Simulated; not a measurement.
# The cost of calculations on HfH2OCl2F2

HfH2OCl2F2 has 8 atoms, and is taken here as neutral and with spin multiplicity 1. A geometry optimisation at the PBE0-D4/def2-SVP level (120 basis functions) finished in 26 s, on 4 threads of an Arm Neoverse V2. Every run below took under a minute.

Neighbour distances at the start include: Hf–Cl 2.34 to 2.35 Å, Hf–F 1.89 Å, Hf–O 2.02 Å, F–H 0.93 Å. No bond of normal length joins HfHOCl2F and HF, which come within 2.20 Å. Geometry optimisation, computed with an electronic-structure code. Settings: def2-SVP (120 functions); core potential. PBE0-D4 took 26 s on 4 threads of an Arm Neoverse V2. Result: energy −1243.78362 hartree, dipole 3.81 D.

Neighbour distances at the start include: Hf–Cl 2.35 to 2.36 Å, Hf–F 1.91 Å, Hf–O 2.02 Å, F–H 0.93 Å. No bond of normal length joins HfHOCl2F and HF, which come within 2.20 Å. Geometry optimisation, run with an electronic-structure code. Settings: def2-SVP (120 functions); core potential. PBE took 51 s on 2 threads of an Intel Xeon 6975P-C (Granite Rapids). Result: energy −1243.76840 hartree, dipole 4.96 D.

The PBE0-D4 run was launched with `dft run input.yaml --threads 4 --pin off --max-ram 5120MiB --backend cpu --events-out ev --progress --plain --runs-dir out`.

Times are wall-clock times, each measured once on a host shared with other jobs, which makes it rough. The program was a development build of December 2026, and later builds may differ in speed. Unless noted, its times include a search for a lower state from other starts. The results hold for the settings shown, and need not be converged.
